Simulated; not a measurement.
# What r²SCAN and CCSD(T) cost for C4H4BClSe

C4H4BClSe (SMILES Bc1c[se]c(Cl)c1) has 11 atoms, and is taken here as neutral and with spin multiplicity 1. A run at the CCSD(T)/def2-SVP level (140 basis functions) finished in 98 s, on 2 threads of an AMD EPYC (Zen 3). Every run below took under five minutes.

Neighbour distances include: C–Se 1.86 to 1.89 Å, C–Cl 1.73 Å, C–C 1.36 to 1.45 Å, B–C 1.53 Å. Single points, run with an electronic-structure code. Hardware for each run: 2 threads of an AMD EPYC (Zen 3).

| Method | Basis | Energy (hartree) | Correlation energy (hartree) | Wall time | Notes |
| --- | --- | --- | --- | --- | --- |
| MP2 | def2-TZVPP (301 functions) | −3039.04870 | −1.19189 | 39 s | 19 frozen orbitals |
| CCSD(T) | def2-SVP (140 functions) | −3038.25398 | −1.05235 | 98 s | 19 frozen orbitals |

No ratio is drawn from the two times, since the runs differ in settings.

Another geometry was used too. Neighbour distances include: C–Se 1.85 to 1.88 Å, C–Cl 1.71 Å, C–C 1.35 to 1.43 Å, B–C 1.54 Å. Single point, computed with an electronic-structure code. Settings: def2-SVP (140 functions); no search from other starts. r²SCAN-D4 took 7.2 s on 2 threads of an AMD EPYC (Zen 3). Result: energy −3040.68498 hartree, HOMO–LUMO gap 3.43 eV.

The CCSD(T)/def2-SVP run was launched with `dft run input.yaml --threads 2 --pin off --max-ram 5220MiB --events-out events.jsonl --progress --plain --runs-dir runs`.

Times are wall-clock times, each measured once on a shared host, where other jobs can slow it. The times of the program are those of a development build of December 2026. Unless noted, its times include a search for a lower state from other starts. The results hold for the settings shown, and need not be converged.
